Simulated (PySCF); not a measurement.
# What mPW1PW91 and PBE0 cost for C6H5F2NO

C6H5F2NO (SMILES [O-][n+]1ccc(C(F)F)cc1) has 15 atoms, and is taken here as neutral and with spin multiplicity 1. A TDDFT calculation at the PBE0/def2-SVPD level (249 basis functions) took 63 s in PySCF, on 1 thread of an Arm Neoverse V2. Every run below took under five minutes.

Neighbour distances include: N–O 1.25 Å, C–F 1.36 Å, C–N 1.36 Å, C–C 1.37 to 1.50 Å. TDDFT calculations with polarisability, computed with PySCF 2.14.0 (with in-house routines). Settings: def2-SVPD (249 functions); density fitting.

| Method | Lowest singlet excitation (eV) | HOMO–LUMO gap (eV) | Wall time | Hardware | Notes |
| --- | --- | --- | --- | --- | --- |
| PBE0 | 4.16 | 5.03 | 63 s | 1 thread, Arm Neoverse V2 | 6 singlets and 2 triplets; also fields on a grid |
| mPW1PW91 | 4.54 | 5.21 | 48 s | 1 thread, Arm Neoverse V1 | 6 singlets and 5 triplets; Tamm–Dancoff; continuum solvent, water |

No ratio is drawn from the two times, since the runs differ in hardware and settings.

Times are wall-clock times, each measured once on a shared host, where other jobs can slow it. The results hold for the settings shown, and need not be converged.
